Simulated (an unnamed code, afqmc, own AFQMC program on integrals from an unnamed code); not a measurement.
# LiSe: results and run times by method

LiSe has 2 atoms, and is taken here with a charge of +1 and with spin multiplicity 1.

Neighbour distances: Li–Se 2.56 Å. The geometry need not be a minimum. Single points, run with the unnamed code.

| Method | Basis | Energy (hartree) | Correlation energy (hartree) | Wall time | Hardware | Notes |
| --- | --- | --- | --- | --- | --- | --- |
| BLYP | def2-QZVPP (124 functions) | −2408.88573 | – | 29 s | 1 thread, Arm Neoverse V1 | unrestricted |
| PBE | def2-QZVPP (124 functions) | −2408.45610 | – | 27 s | 1 thread, Arm Neoverse V1 | unrestricted |
| B97M-V | def2-QZVPP (124 functions) | −2408.42571 | – | 88 s | 1 thread, Arm Neoverse V1 | unrestricted |
| r²SCAN | def2-QZVPP (124 functions) | −2408.82597 | – | 61 s | 1 thread, Arm Neoverse V1 | unrestricted |
| HF | def2-QZVPP (124 functions) | −2407.12509 | – | 14 s | 1 thread, Arm Neoverse V1 | unrestricted |
| B3LYP | def2-QZVPP (124 functions) | −2408.88603 | – | 30 s | 1 thread, Arm Neoverse V1 | unrestricted |
| PBE0 | def2-QZVPP (124 functions) | −2408.53799 | – | 15 s | 1 thread, Arm Neoverse V1 | unrestricted |
| ωB97M-V | def2-QZVPP (124 functions) | −2408.70177 | – | 57 s | 1 thread, Arm Neoverse V1 | unrestricted |
| B2PLYP | def2-QZVPP (124 functions) | −2408.41736 | – | 20 s | 1 thread, Arm Neoverse V1 | 15 frozen orbitals; unrestricted |
| MP2 | cc-pVTZ (73 functions) | −2407.17697 | −0.11532 | 1.3 s | 1 thread, Arm Neoverse V2 | 15 frozen orbitals |
| RPA@PBE | cc-pVDZ (41 functions) | −2407.18352 | −0.15162 | 12 s | 1 thread, Arm Neoverse V1 | 15 frozen orbitals; unrestricted |
| MRCISD+Q(2,2) | cc-pVDZ (41 functions) | −2407.10961 | – | 0.96 s | 1 thread, Arm Neoverse V1 | frozen core |
| CCSD(T) | def2-QZVPP (124 functions) | −2407.22754 | −0.16300 | 12 s | 1 thread, Arm Neoverse V1 | 15 frozen orbitals |
| CCSD(T) | def2-QZVPP (124 functions) | −2407.22754 | −0.16300 | 10 s | 1 × NVIDIA H100 + 1 thread, AMD EPYC 7R13 (Zen 3) | 15 frozen orbitals |
| full CI | cc-pVDZ (41 functions) | −2407.10859 | – | 11 s | 1 thread, Arm Neoverse V1 | 15 frozen orbitals |

No ratio to PBE/def2-QZVPP is drawn for the higher levels, because of different hardware or settings or searches for a lower state. ⟨S²⟩ of the unrestricted determinant reaches 1.03, against 0.00 for a pure spin state.

The geometry is the same as above. Single point, computed with afqmc (an in-house AFQMC program). Settings: cc-pVTZ (73 functions); 6 correlated electrons; integrals made beforehand. AFQMC/HF (phaseless, with the HF trial state; statistical error 2.51 millihartree) result: energy −2407.22485 hartree.

The AFQMC/HF/cc-pVTZ run was launched with `afqmc ham --method phaseless --trial hf --walkers 120 --populations 1 --least-time 40 --time-step 0.005 --steps-per-block 20 --equilibration-blocks 112 --max-blocks 600 --target-error 0.00087 --factor-cut 1e-05 --seed 4580 --taylor-order 6`.

Each time is the wall time of a single run on a shared host, where other jobs can slow it. Other jobs may have used the GPU too. The unnamed code was a development build of December 2026, and later builds may differ in speed. Unless noted, its times include a search for a lower state from other starts. The results hold for the settings shown, and need not be converged.
